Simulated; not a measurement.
# Timings for ZnF2: PBE, CCSD(T) and more

ZnF2 has 3 atoms, and is taken here as neutral and with spin multiplicity 5, which need not be its ground state. A run at the CCSD(T)/def2-TZVPP level (126 basis functions) needed 19 s, on 4 threads of an Arm Neoverse V1, building on an earlier run.

No bond of normal length joins Zn, F and F, which come within 2.66 Å. Single points, run with an electronic-structure code. Settings: unrestricted; no search from other starts. Each one ran with 4 threads of an Arm Neoverse V1.

| Method | Basis | Energy (hartree) | Correlation energy (hartree) | Wall time | Notes |
| --- | --- | --- | --- | --- | --- |
| LDA | def2-TZVP (110 functions) | −1974.56389 | – | 3.3 s | started from an earlier run |
| PBE-D4 | def2-TZVP (110 functions) | −1978.32743 | – | 5.5 s | started from an earlier run |
| r²SCAN-D4 | def2-TZVP (110 functions) | −1978.69939 | – | 17 s | started from an earlier run |
| HF | 6-31G (45 functions) | −1976.10869 | – | 0.65 s |  |
| CAM-B3LYP-D4 | def2-TZVP (110 functions) | −1978.86037 | – | 4.2 s | started from an earlier run |
| LC-ωPBE | def2-TZVP (110 functions) | −1978.45337 | – | 16 s | started from an earlier run |
| r²SCANh-D4 | def2-TZVP (110 functions) | −1978.67986 | – | 14 s | started from an earlier run |
| PBE-QIDH | def2-TZVP (110 functions) | −1978.06677 | – | 18 s | 11 frozen orbitals; started from an earlier run |
| MP2 | def2-TZVP (110 functions) | −1977.30177 | −0.77059 | 4.3 s | 11 frozen orbitals; started from an earlier run |
| RPA@PBE | def2-TZVP (110 functions) | −1977.62016 | −1.14234 | 12 s | 11 frozen orbitals; started from an earlier run |
| CCSD(T) | def2-TZVPP (126 functions) | −1977.38314 | −0.85194 | 19 s | 11 frozen orbitals; started from an earlier run |

No ratio to PBE-D4/def2-TZVP is drawn for the higher levels, because of different settings or a start from an earlier run.

The CCSD(T)/def2-TZVPP run was launched with `dft run in.yaml --threads 4 --pin off --events-out ev --progress --plain --max-ram 3916MiB`.

Times are wall-clock times, each measured once on a host shared with other jobs, which makes it rough. The program was a development build of December 2026, and later builds may differ in speed. Results belong to these settings; their convergence is not shown here.
